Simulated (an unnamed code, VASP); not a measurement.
The cost of calculations on EuIBr

The system is a slab of composition EuIBr. A run at the r²SCAN level (3 atoms, 6×6×1 k mesh) finished in 1.9 min in the unnamed code, on 4 threads of an Intel Xeon at 2.5 GHz (Skylake/Cascade Lake).

Cell: 3 atoms, edges of 4.561, 4.561 and 32.000 Å, angles of 90°, 90° and 120°. Single point with forces, stress and populations, run with VASP 6.6.1. Settings: plane waves to 520 eV with PAW (Br, Eu, I); a 6×6×1 k mesh; spin-polarised; PBE-D3(BJ)+U (U = 6 eV on Eu). Result: gap 2.88 eV, largest force 0.024 eV/Å, net moment 7.00 μB.

Another structure of this composition: 3 atoms, edges of 4.565, 4.565 and 32.000 Å, angles of 90°, 90° and 120°. Single point with forces, stress, bands on a path, populations and fields on a grid, run with the unnamed code. Settings: plane waves to 500 eV with PAW; a 6×6×1 k mesh; spin-polarised. r²SCAN took 1.9 min on 4 threads of an Intel Xeon at 2.5 GHz (Skylake/Cascade Lake). Result: gap 1.32 eV, largest force 0.043 eV/Å, net moment 7.00 μB.

The r²SCAN run was launched with:
    dft run input.yaml --threads 4 --pin off --max-ram 10240MiB --backend cpu --events-out ev --progress --plain --runs-dir out

Each time is the wall time of a single run on a shared host, where other jobs can slow it. The unnamed code was a development build of December 2026, and later builds may differ in speed. With spin, its times can include a search for a lower state. Gaps lie between the cell's highest filled and lowest empty level on the k mesh. Some runs may not have reached the lowest state. The results hold for the settings shown, and need not be converged.
